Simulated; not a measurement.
# Timings for CH4NaOSb: r²SCAN and PBE0

CH4NaOSb (SMILES [CH3][Sb]1[OH+][Na-]1) has 8 atoms, and is taken here as neutral and with spin multiplicity 3, which need not be its ground state. A run at the PBE0/def2-TZVPD level (204 basis functions) finished in 49 s, on 1 thread of an AMD EPYC (Zen 3). Every run below took under a minute.

Neighbour distances include: Na–Sb 2.91 Å, Sb–O 2.16 Å, C–Sb 2.22 Å, Na–O 2.16 Å. Single point, run with an electronic-structure code. Settings: def2-TZVPD (204 functions); unrestricted; core potential. PBE0 took 49 s on 1 thread of an AMD EPYC (Zen 3). Result: energy −518.08808 hartree.

Another geometry was used too. Neighbour distances include: Na–Sb 2.92 Å, Sb–O 2.15 Å, C–Sb 2.18 Å, Na–O 2.06 Å. Single point, computed with an electronic-structure code. Settings: def2-SVP (89 functions); unrestricted; no search from other starts; core potential. r²SCAN-D4 took 17 s on 1 thread of an AMD EPYC (Zen 3). Result: energy −518.10728 hartree.

The PBE0/def2-TZVPD run was launched with `dft run input.yaml --threads 1 --pin off --max-ram 2610MiB --events-out events.jsonl --progress --plain --runs-dir runs`.

Each time is the wall time of a single run on a shared host, where other jobs can slow it. The program was a development build of December 2026, and later builds may differ in speed. Unless noted, its times include a search for a lower state from other starts. The results hold for the settings shown, and need not be converged.
